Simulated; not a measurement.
# What r²SCAN and CCSD(T) cost for CH2FS

CH2FS (SMILES F[CH-]S) has 5 atoms, and is taken here with a charge of −1 and with spin multiplicity 1. A run at the CCSD(T)/def2-TZVPPD level (162 basis functions) took 27 s, on 2 threads of an Arm Neoverse V1. Every run below took under a minute.

Neighbour distances: C–S 1.82 Å, C–F 1.46 Å, S–H 1.35 Å, C–H 1.12 Å. Single points, computed with an electronic-structure code. Hardware for each run: 2 threads of an Arm Neoverse V1.
- r²SCAN-D4 (def2-SVPD, 86 functions; no search from other starts): 1.1 s; energy −536.98798 hartree
- HF (STO-3G, 21 functions): 0.08 s; energy −529.52254 hartree

No cost ratio is given, since the runs differ in settings.

Another geometry was used too. Neighbour distances: C–S 1.78 Å, C–F 1.48 Å, S–H 1.41 Å, C–H 1.11 Å. Single point, run with an electronic-structure code. Settings: def2-TZVPPD (162 functions). CCSD(T) (7 frozen orbitals) took 27 s on 2 threads of an Arm Neoverse V1. Result: energy −536.66990 hartree, correlation energy −0.67148 hartree.

The CCSD(T)/def2-TZVPPD run was launched with `dft run input.yaml --threads 2 --pin off --max-ram 4350MiB --events-out events.jsonl --progress --plain --runs-dir runs`.

Each time is the wall time of a single run on a shared host, where other jobs can slow it. The times of the program are those of a development build of December 2026. Unless noted, its times include a search for a lower state from other starts. Results belong to these settings; their convergence is not shown here.
